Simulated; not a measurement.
The cost of calculations on BSi2H6Cl

BSi2H6Cl (SMILES B[SiH2][SiH2]Cl) has 10 atoms, and is taken here as neutral and with spin multiplicity 1. A run at the CCSD(T)/def2-SVP level (98 basis functions) needed 4.2 s, on 2 threads of an Intel Xeon Platinum 8259CL (Cascade Lake). Every run below took under a minute.

Neighbour distances include: Si–Cl 2.09 Å, Si–Si 2.37 Å, B–Si 1.99 Å, Si–H 1.50 to 1.51 Å. Single points, run with an electronic-structure code. Each run used 2 threads of an Intel Xeon Platinum 8259CL (Cascade Lake).

Method   Basis                       Energy (hartree)  Correlation energy (hartree)  HOMO–LUMO gap (eV)  Dipole (D)  Wall time  Notes
PBE0     def2-TZVPD (223 functions)  −1067.24784       –                             5.09                1.66        7.8 s      also forces
MP2      def2-TZVPP (241 functions)  −1066.13208       −0.53614                      –                   –           5.7 s      16 frozen orbitals
CCSD(T)  def2-SVP (98 functions)     −1065.69446       −0.49209                      –                   –           4.2 s      16 frozen orbitals

No ratio to PBE0/def2-TZVPD is drawn for MP2/def2-TZVPP or CCSD(T)/def2-SVP, since the runs differ in settings.

Neighbour distances at the start include: Si–Cl 2.00 Å, Si–Si 2.22 Å, B–Si 1.88 Å, Si–H 1.47 to 1.51 Å. Geometry optimisations, computed with an electronic-structure code.

Method     Basis                    Energy (hartree)  Dipole (D)  Wall time  Hardware
PBE-D4     def2-SVP (98 functions)  −1066.75603       2.10        50 s       2 threads, Arm Neoverse V1
r²SCAN-D4  STO-3G (38 functions)    −1055.56628       3.02        49 s       1 thread, Intel Xeon at 2.7 GHz

No ratio is drawn from the two times, since the runs differ in hardware and settings.

The CCSD(T)/def2-SVP run was launched with:
    dft run input.yaml --threads 2 --pin off --max-ram 4350MiB --events-out events.jsonl --progress --plain --runs-dir runs

Each time is the wall time of a single run on a shared host, where other jobs can slow it. The times of the program are those of a development build of December 2026. Unless noted, its times include a search for a lower state from other starts. The results hold for the settings shown, and need not be converged.
